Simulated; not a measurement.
# MnH at 8 levels of theory: results, times and hardware

MnH has 2 atoms, and is taken here with a charge of +1 and with spin multiplicity 4, which need not be its ground state. A run at the RPA@PBE/def2-TZVPP level (78 basis functions) needed 31 s, on 1 thread of an AMD EPYC 7B13 (Zen 3). Every run below took under a minute.

Neighbour distances: Mn–H 1.57 Å. Single points, run with an electronic-structure code. Settings: def2-TZVPP (78 functions); unrestricted. Each run used 1 thread of an AMD EPYC 7B13 (Zen 3).

| Method | Energy (hartree) | Correlation energy (hartree) | Wall time | Notes |
| --- | --- | --- | --- | --- |
| PBE | −1150.98645 | – | 19 s |  |
| r²SCAN | −1151.20255 | – | 22 s | also forces |
| HF | −1150.04349 | – | 7.0 s |  |
| B3LYP | −1151.25689 | – | 13 s |  |
| HSE06 | −1151.00209 | – | 16 s |  |
| PBE0 | −1151.00883 | – | 20 s | also forces |
| PBE-QIDH | −1150.76231 | – | 28 s | 9 frozen orbitals |
| RPA@PBE | −1150.30561 | −0.31436 | 31 s | 9 frozen orbitals |

No ratio to PBE is drawn for the higher levels, because of different settings or searches for a lower state. ⟨S²⟩ of the unrestricted determinant reaches 4.76, against 3.75 for a pure spin state.

The RPA@PBE run was launched with `dft run in.yaml --threads 1 --pin off --events-out ev --progress --plain --max-ram 2393MiB`.

Times are wall-clock times, each measured once on a host shared with other jobs, which makes it rough. The program was a development build of December 2026, and later builds may differ in speed. Unless noted, its times include a search for a lower state from other starts. Results belong to these settings; their convergence is not shown here.
